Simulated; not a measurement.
# The cost of calculations on C3MgO

C3MgO (SMILES [C-]#C[C](=O)[Mg]) has 5 atoms, and is taken here with a charge of −1 and with spin multiplicity 2. A run at the r²SCAN-D4/def2-SVPD level (104 basis functions) took 5.4 s, on 2 threads of an Intel Xeon at 2.5 GHz (Skylake/Cascade Lake).

Neighbour distances: Mg–C 2.12 Å, C–O 1.26 Å, C–C 1.25 to 1.38 Å. Single points, run with an electronic-structure code. Settings: unrestricted. Each run used 2 threads of an Intel Xeon at 2.5 GHz (Skylake/Cascade Lake).

| Method | Basis | Energy (hartree) | Wall time | Notes |
| --- | --- | --- | --- | --- |
| r²SCAN-D4 | def2-SVPD (104 functions) | −389.17137 | 5.4 s | no search from other starts |
| HF | STO-3G (29 functions) | −382.74957 | 2.7 s |  |

No cost ratio is given, since the runs differ in settings. ⟨S²⟩ of the unrestricted determinant reaches 1.48, against 0.75 for a pure spin state.

The r²SCAN-D4/def2-SVPD run was launched with `dft run input.yaml --threads 2 --pin off --max-ram 4350MiB --events-out events.jsonl --progress --plain --runs-dir runs`.

Times are wall-clock times, each measured once on a host shared with other jobs, which makes it rough. The program was a development build of December 2026, and later builds may differ in speed. Unless noted, its times include a search for a lower state from other starts. Results belong to these settings; their convergence is not shown here.
